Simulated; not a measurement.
Na2Sn4 at 8 levels of theory: results, times and hardware

Na2Sn4 has 6 atoms, and is taken here with a charge of −1 and with spin multiplicity 2. A run at the RPA@PBE/def2-TZVPD level (294 basis functions) needed 50 s, on 4 threads of an Arm Neoverse V1, building on an earlier run.

Neighbour distances: Sn–Sn 2.81 to 3.36 Å, Na–Sn 3.17 to 3.18 Å, Na–Na 3.38 Å. Single points, run with an electronic-structure code. Settings: unrestricted; no search from other starts. Hardware for each run: 4 threads of an Arm Neoverse V1.

Method     Basis                       Energy (hartree)  Correlation energy (hartree)  Wall time  Notes
PBE-D4     def2-TZVPD (294 functions)  −1181.81580       –                             17 s       core potential; started from an earlier run; also forces
r²SCAN-D4  def2-TZVPD (294 functions)  −1182.29291       –                             43 s       core potential; started from an earlier run
HF         STO-3G (126 functions)      −24172.63928      –                             16 s
LC-ωPBE    def2-TZVPD (294 functions)  −1181.94652       –                             63 s       core potential; started from an earlier run
PBE0-D4    def2-TZVPD (294 functions)  −1181.86206       –                             35 s       core potential; started from an earlier run
PBE-QIDH   def2-TZVPD (294 functions)  −1180.99037       –                             78 s       18 frozen orbitals; core potential; started from an earlier run
MP2        def2-TZVPD (294 functions)  −1178.93274       −1.64652                      48 s       18 frozen orbitals; core potential; started from an earlier run
RPA@PBE    def2-TZVPD (294 functions)  −1179.46436       −2.25704                      50 s       18 frozen orbitals; core potential; started from an earlier run

No ratio to PBE-D4/def2-TZVPD is drawn for the higher levels, since the runs differ in settings. The highest filled level lies above zero in at least one run, where the extra charge is then held only by the finite basis. ⟨S²⟩ of the unrestricted determinant reaches 1.34, against 0.75 for a pure spin state.

The RPA@PBE/def2-TZVPD run was launched with:
    dft run in.yaml --threads 4 --pin off --events-out ev --progress --plain --max-ram 4787MiB

Times are wall-clock times, each measured once on a shared host, where other jobs can slow it. The program was a development build of December 2026, and later builds may differ in speed. The results hold for the settings shown, and need not be converged.
